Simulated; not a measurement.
The cost of calculations on NiTe

The system is a crystal of composition NiTe. A relaxation of cell and atoms at the r²SCAN level (4 atoms, 15×15×15 k mesh) took 15 min, on 1 thread of an Arm Neoverse V1.

Starting cell: 4 atoms, space group R-3m, edges of 7.040 Å, angles of 32.1°, 21.89 Å³ per atom. Relaxations of cell and atoms, computed with an electronic-structure code. Settings: no spin polarisation. Each one ran with 1 thread of an Arm Neoverse V1.

Method      Basis        k mesh    Relaxed volume (Å³/atom)  Gap (eV)  Wall time
PBE-D3(BJ)  PAW, 420 eV  12×12×12  20.32                     none      5.0 min
r²SCAN      PAW, 500 eV  15×15×15  21.69                     none      15 min

No ratio is drawn from the two times, since the runs differ in settings.

The r²SCAN run was launched with:
    dft run input.yaml --threads 1 --pin off --max-ram 2560MiB --backend cpu --events-out ev --progress --plain --runs-dir out

Each time is the wall time of a single run on a shared host, where other jobs can slow it. The program was a development build of December 2026, and later builds may differ in speed. Results belong to these settings; their convergence is not shown here.
